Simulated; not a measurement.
# LiMo24S48: results and run times by method

The system is a supercell of composition LiMo24S48. A run at the HSE06 level (73 atoms, 1×1×1 shifted k mesh) needed 64 s, on one NVIDIA H100 GPU and 4 threads of an AMD EPYC 7R13 (Zen 3), building on an earlier run. Every run below took under five minutes.

Cell: 73 atoms, edges of 10.816, 10.816 and 12.083 Å, angles of 90°, 90° and 120°, 16.77 Å³ per atom. Single points with forces, run with an electronic-structure code. Settings: a 1×1×1 shifted k mesh; spin-polarised; total moment held. Hardware for each run: one NVIDIA H100 GPU and 4 threads of an AMD EPYC 7R13 (Zen 3).
- PBE (plane waves to 420 eV with PAW (an earlier set); started from an earlier run): 3.9 s; gap 0.04 eV, largest force 0.019 eV/Å, net moment 1.00 μB
- r²SCAN (plane waves to 500 eV with PAW (an earlier set)): 13 s; gap 0.07 eV, largest force 0.221 eV/Å, net moment 1.00 μB
- HSE06 (plane waves to 420 eV with PAW (an earlier set); started from an earlier run; also populations, field gradients and analysis of states): 64 s; largest force 0.555 eV/Å

No ratio to PBE is drawn for r²SCAN or HSE06, since the runs differ in settings. At one k point in this cell, the results of HSE06 may be off.

Times are wall-clock times, each measured once on a shared host, where other jobs can slow it. Other jobs may have used the GPU too. The program was a development build of December 2026, and later builds may differ in speed. With spin, its times can include a search for a lower state. Gaps lie between the cell's highest filled and lowest empty level on the k mesh. The results hold for the settings shown, and need not be converged.
